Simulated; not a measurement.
# The cost of calculations on ZnGa7N7O

The system is a periodic cell of composition ZnGa7N7O. A run at the r²SCAN level (96 atoms, 1×1×1 shifted k mesh) finished in 8.9 s, on one NVIDIA H100 GPU and 4 threads of an AMD EPYC 7R13 (Zen 3).

Cell: 96 atoms, space group P1, edges of 9.612, 11.088 and 10.397 Å, angles of 90°, 11.54 Å³ per atom. Single point with forces, populations, fields on a grid and analysis of states, run with an electronic-structure code. Settings: plane waves to 500 eV with PAW; a 1×1×1 shifted k mesh; no spin polarisation; symmetry off. r²SCAN took 8.9 s on one NVIDIA H100 GPU and 4 threads of an AMD EPYC 7R13 (Zen 3). Result: gap 1.36 eV, largest force 0.239 eV/Å.

Starting cell: 96 atoms, space group P1, edges of 9.565, 11.045 and 10.378 Å, angles of 90°, 11.42 Å³ per atom. Relaxation of the atoms and part of the cell, computed with an electronic-structure code. Further output: populations. Settings: plane waves to 420 eV with PAW; a 1×1×1 shifted k mesh; no spin polarisation; symmetry off. PBEsol took 21 s on one NVIDIA H100 GPU and 4 threads of an AMD EPYC 7R13 (Zen 3). Result: relaxed volume 11.54 Å³/atom, gap 1.07 eV.

The r²SCAN run was launched with `dft run in.yaml --threads 4 --pin off --max-ram 42750MiB --runs-dir r --events-out ev --progress --plain --backend cuda --devices 0, --max-vram 37GiB`.

Each time is the wall time of a single run on a shared host, where other jobs can slow it. Other jobs may have used the GPU too. The times of the program are those of a development build of December 2026. Gaps are read on the k mesh, which can miss the band edges. The results hold for the settings shown, and need not be converged.
